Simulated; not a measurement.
# Timings for RbCdF3: PBE, HSE06 and more

The system is a crystal of composition RbCdF3. A run at the HSE06 level (5 atoms, 4×4×4 k mesh) finished in 28 s, on 4 threads of an Intel Xeon at 2.5 GHz (Skylake/Cascade Lake). Every run below took under a minute.

Cell: 5 atoms, space group Pm-3m, edges of 4.415 Å, angles of 90°, 17.21 Å³ per atom. Single points with forces and stress, run with an electronic-structure code. Settings: no spin polarisation.
- PBE (plane waves to 420 eV with PAW; 4×4×4 mesh): 1.2 s on 4 threads of an Intel Xeon at 2.5 GHz (Skylake/Cascade Lake); gap 3.23 eV, pressure 3.3 GPa
- r²SCAN (plane waves to 500 eV with PAW; 6×6×6 mesh; also bands on a path): 3.1 s on 4 threads of an Arm Neoverse V1; gap 3.96 eV, pressure 0.0 GPa
- HSE06 (plane waves to 420 eV with PAW; 4×4×4 mesh): 28 s on 4 threads of an Intel Xeon at 2.5 GHz (Skylake/Cascade Lake); gap 5.23 eV, pressure 1.3 GPa
- PBE0 (plane waves to 420 eV with PAW; 4×4×4 mesh; also bands on a path): 19 s on 4 threads of an Arm Neoverse V2; gap 5.98 eV, pressure 1.2 GPa

At the same numerical settings on the same kind of machine, HSE06 took about 23 times as long as PBE. No ratio to PBE is drawn for r²SCAN or PBE0, since the runs differ in hardware and settings. From PBE to HSE06 the gap goes from 3.23 to 5.23 eV.

Starting cell: 5 atoms, space group Pm-3m, edges of 4.493 Å, angles of 90°, 18.14 Å³ per atom. Relaxations of cell and atoms, computed with an electronic-structure code. Settings: a 6×6×6 k mesh; no spin polarisation.
- PBE-D3(BJ) (plane waves to 420 eV with PAW): 15 s on 1 thread of an Arm Neoverse V1; relaxed volume 17.76 Å³/atom, gap 3.19 eV
- r²SCAN (plane waves to 500 eV with PAW): 6.3 s on 4 threads of an Arm Neoverse V2; relaxed volume 17.21 Å³/atom, gap 3.96 eV

No ratio is drawn from the two times, since the runs differ in hardware and settings.

The HSE06 run was launched with `dft run input.yaml --threads 4 --pin off --max-ram 4608MiB --backend cpu --events-out ev --progress --plain --runs-dir out`.

Times are wall-clock times, each measured once on a host shared with other jobs, which makes it rough. The times of the program are those of a development build of December 2026. Gaps are read on the k mesh, which can miss the band edges. Results belong to these settings; their convergence is not shown here.
